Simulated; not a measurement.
# What PBE and HSE06 cost for Ga48N48H

The system is a supercell of composition Ga48N48H. A run at the HSE06 level (97 atoms, 1×1×1 shifted k mesh) took 83 s, on one NVIDIA H100 GPU and 4 threads of an AMD EPYC 7R13 (Zen 3), building on an earlier run. Every run below took under five minutes.

Cell: 97 atoms, edges of 11.150, 11.150 and 10.487 Å, angles of 90°, 90° and 120°, 11.64 Å³ per atom. Single points with forces, computed with an electronic-structure code. Settings: spin-polarised; total moment held. Hardware for each run: one NVIDIA H100 GPU and 4 threads of an AMD EPYC 7R13 (Zen 3).
- PBE (plane waves to 420 eV with PAW (an earlier set); 2×2×2 shifted mesh; started from an earlier run; also populations, field gradients and analysis of states): 29 s; no gap, largest force 0.044 eV/Å, net moment 1.00 μB
- r²SCAN (plane waves to 500 eV with PAW (an earlier set); 1×1×1 shifted mesh): 4.3 s; gap 0.05 eV, largest force 0.332 eV/Å, net moment 1.00 μB
- HSE06 (plane waves to 420 eV with PAW (an earlier set); 1×1×1 shifted mesh; started from an earlier run; also populations, field gradients and analysis of states): 83 s; gap 0.26 eV, largest force 0.379 eV/Å, net moment 1.00 μB

No ratio to PBE is drawn for r²SCAN or HSE06, since the runs differ in settings. At one k point in this cell, the results of HSE06 may be off.

Another structure of this composition, at the start: 97 atoms, edges of 9.548, 11.025 and 10.371 Å, angles of 90°, 11.26 Å³ per atom. Relaxation of the atoms, computed with an electronic-structure code. Further output: populations and analysis of states. Settings: plane waves to 420 eV with PAW; a 1×1×1 shifted k mesh; spin-polarised; symmetry off. HSE06 took 91 s on one NVIDIA GB200 GPU and 8 threads of an Arm Neoverse V2. Result: gap 2.71 eV, net moment 1.00 μB.

The HSE06 (relaxation) run was launched with `dft run in.yaml --threads 8 --pin off --max-ram 118750MiB --runs-dir r --events-out ev --progress --plain --backend cuda --devices 0, --max-vram 170GiB`.

Times are wall-clock times, each measured once on a host shared with other jobs, which makes it rough. Other jobs may have used the GPU too. The times of the program are those of a development build of December 2026. With spin, its times can include a search for a lower state. Gaps lie between the cell's highest filled and lowest empty level on the k mesh. Results belong to these settings; their convergence is not shown here.
